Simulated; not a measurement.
# What PBE and CCSD(T) cost for C3H2OSi

C3H2OSi has 7 atoms, and is taken here as neutral and with spin multiplicity 1. A run at the CCSD(T)/def2-TZVPP level (194 basis functions) took 87 s, on 2 threads of an Arm Neoverse V2. Every run below took under five minutes.

Neighbour distances: Si–C 1.80 to 1.87 Å, C–O 1.28 to 1.36 Å, C–C 1.33 Å, C–H 1.08 Å. Single points, run with an electronic-structure code. Settings: def2-TZVPP (194 functions). Hardware for each run: 2 threads of an Arm Neoverse V2.

| Method | Energy (hartree) | Correlation energy (hartree) | HOMO–LUMO gap (eV) | Wall time | Notes |
| --- | --- | --- | --- | --- | --- |
| PBE-D4 | −479.73206 | – | – | 2.6 s |  |
| r²SCAN-D4 | −479.95524 | – | – | 5.5 s |  |
| B3LYP-D4 | −480.11256 | – | – | 2.6 s |  |
| PBE0-D4 | −479.74057 | – | 2.26 | 2.8 s |  |
| ωB97M-V | −479.99419 | – | – | 9.0 s |  |
| CCSD(T) | −479.25014 | −0.87392 | – | 87 s | 9 frozen orbitals |

At the same numerical settings on the same kind of machine, r²SCAN-D4 took about 2.2 times as long as PBE-D4, ωB97M-V about 3.5 times and CCSD(T) about 34 times. The T1 diagnostic reaches 0.066, so coupled cluster is less dependable here than usual.

The CCSD(T) run was launched with `dft run in.yaml --threads 2 --pin off --events-out ev --progress --plain --max-ram 4352MiB`.

Each time is the wall time of a single run on a host shared with other jobs, which makes it rough. The times of the program are those of a development build of December 2026. Unless noted, its times include a search for a lower state from other starts. Results belong to these settings; their convergence is not shown here.
